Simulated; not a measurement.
# B2SiHCl: results and run times by method

B2SiHCl (SMILES Cl[Si]1=BB1) has 5 atoms, and is taken here as neutral and with spin multiplicity 1. A run at the CCSD(T)/def2-TZVPP level (160 basis functions) took 22 s, on 1 thread of an Intel Xeon Platinum 8488C (Sapphire Rapids). Every run below took under a minute.

Neighbour distances: Si–Cl 2.04 Å, B–Si 1.79 to 2.02 Å, B–B 1.56 Å, B–H 1.20 Å. Single points, run with an electronic-structure code. Each run used 1 thread of an Intel Xeon Platinum 8488C (Sapphire Rapids).

| Method | Basis | Energy (hartree) | Correlation energy (hartree) | HOMO–LUMO gap (eV) | Dipole (D) | Wall time | Notes |
| --- | --- | --- | --- | --- | --- | --- | --- |
| PBE0 | def2-TZVPD (172 functions) | −799.59372 | – | 4.42 | 1.29 | 4.5 s | also forces |
| CCSD(T) | def2-TZVPP (160 functions) | −798.86500 | −0.56242 | – | – | 22 s | 12 frozen orbitals |

No ratio is drawn from the two times, since the runs differ in settings.

Another geometry was used too. Neighbour distances: Si–Cl 2.05 Å, B–Si 1.80 to 2.06 Å, B–B 1.51 Å, B–H 1.17 Å. Single point, run with an electronic-structure code. Settings: def2-SVP (69 functions); no search from other starts. r²SCAN-D4 took 1.4 s on 1 thread of an Intel Xeon Platinum 8488C (Sapphire Rapids). Result: energy −799.53574 hartree.

The CCSD(T)/def2-TZVPP run was launched with `dft run input.yaml --threads 1 --pin off --max-ram 2610MiB --events-out events.jsonl --progress --plain --runs-dir runs`.

Times are wall-clock times, each measured once on a host shared with other jobs, which makes it rough. The program was a development build of December 2026, and later builds may differ in speed. Unless noted, its times include a search for a lower state from other starts. Results belong to these settings; their convergence is not shown here.
